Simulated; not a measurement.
# Timings for C2H7AlS2: r²SCAN, CCSD(T) and more

C2H7AlS2 has 12 atoms, and is taken here as neutral and with spin multiplicity 1. A run at the CCSD(T)/def2-SVP level (117 basis functions) took 16 s, on 2 threads of an Intel Xeon at 2.5 GHz (Skylake/Cascade Lake). Every run below took under a minute.

Neighbour distances include: Al–S 2.53 Å, C–S 1.79 to 1.95 Å, Al–C 1.96 to 1.98 Å, S–H 1.35 Å. Single points, run with an electronic-structure code. Each run used 2 threads of an Intel Xeon at 2.5 GHz (Skylake/Cascade Lake).
- MP2 (def2-TZVPP, 286 functions; 17 frozen orbitals): 20 s; energy −1117.63992 hartree, correlation energy −0.79449 hartree
- CCSD(T) (def2-SVP, 117 functions; 17 frozen orbitals): 16 s; energy −1117.10649 hartree, correlation energy −0.71103 hartree

No ratio is drawn from the two times, since the runs differ in settings.

Another geometry was used too. Neighbour distances include: Al–S 2.44 Å, C–S 1.78 to 1.98 Å, Al–C 1.98 to 2.03 Å, S–H 1.33 to 1.34 Å. Single point, run with an electronic-structure code. Settings: def2-SVP (117 functions); no search from other starts. r²SCAN-D4 took 4.2 s on 2 threads of an Intel Xeon at 2.5 GHz (Skylake/Cascade Lake). Result: energy −1118.71926 hartree, HOMO–LUMO gap 4.58 eV.

The CCSD(T)/def2-SVP run was launched with `dft run input.yaml --threads 2 --pin off --max-ram 5220MiB --events-out events.jsonl --progress --plain --runs-dir runs`.

Times are wall-clock times, each measured once on a shared host, where other jobs can slow it. The program was a development build of December 2026, and later builds may differ in speed. Unless noted, its times include a search for a lower state from other starts. Results belong to these settings; their convergence is not shown here.
